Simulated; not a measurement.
# Timings for CHBOS: PBE, CCSD(T) and more

CHBOS (SMILES S=C1BO1) has 5 atoms, and is taken here as neutral and with spin multiplicity 1. A run at the CCSD(T)/def2-TZVPP level (149 basis functions) finished in 18 s, on 2 threads of an Arm Neoverse V1. Every run below took under a minute.

Neighbour distances include: C–S 1.58 Å, C–O 1.43 Å, B–O 1.36 Å, B–C 1.48 Å. Single points, computed with an electronic-structure code. Each one ran with 2 threads of an Arm Neoverse V1.

| Method | Basis | Energy (hartree) | Correlation energy (hartree) | HOMO–LUMO gap (eV) | Wall time | Notes |
| --- | --- | --- | --- | --- | --- | --- |
| LDA | def2-TZVPP (149 functions) | −534.47680 | – | 2.10 | 0.85 s |  |
| PBE-D4 | def2-TZVPP (149 functions) | −536.67689 | – | – | 1.5 s |  |
| B97M-V | def2-TZVPP (149 functions) | −536.89304 | – | 2.62 | 5.0 s |  |
| r²SCAN-D4 | def2-TZVPP (149 functions) | −536.90303 | – | – | 3.1 s |  |
| B3LYP-D4 | def2-TZVPP (149 functions) | −537.02976 | – | – | 2.1 s |  |
| HSE06-D4 | def2-TZVPP (149 functions) | −536.68983 | – | 3.51 | 2.0 s |  |
| ωB97M-V | def2-TZVPP (149 functions) | −536.94123 | – | – | 6.5 s |  |
| PBE-QIDH | def2-TZVPP (149 functions) | −536.58850 | – | – | 3.2 s | 8 frozen orbitals |
| MP2 | def2-QZVPP (271 functions) | −536.26242 | −0.69550 | – | 9.5 s | 8 frozen orbitals |
| RPA@PBE | def2-TZVPP (149 functions) | −536.52810 | −1.02532 | – | 2.8 s | 8 frozen orbitals |
| CCSD(T) | def2-TZVPP (149 functions) | −536.24734 | −0.69768 | – | 18 s | 8 frozen orbitals |

On like hardware and at like settings, PBE-QIDH/def2-TZVPP took about 2.1 times as long as PBE-D4/def2-TZVPP, RPA@PBE/def2-TZVPP about 1.8 times and CCSD(T)/def2-TZVPP about 12 times. No ratio to PBE-D4/def2-TZVPP is drawn for MP2/def2-QZVPP, since the runs differ in settings.

The CCSD(T)/def2-TZVPP run was launched with `dft run in.yaml --threads 2 --pin off --events-out ev --progress --plain --max-ram 4352MiB`.

Each time is the wall time of a single run on a host shared with other jobs, which makes it rough. The times of the program are those of a development build of December 2026. Unless noted, its times include a search for a lower state from other starts. Results belong to these settings; their convergence is not shown here.
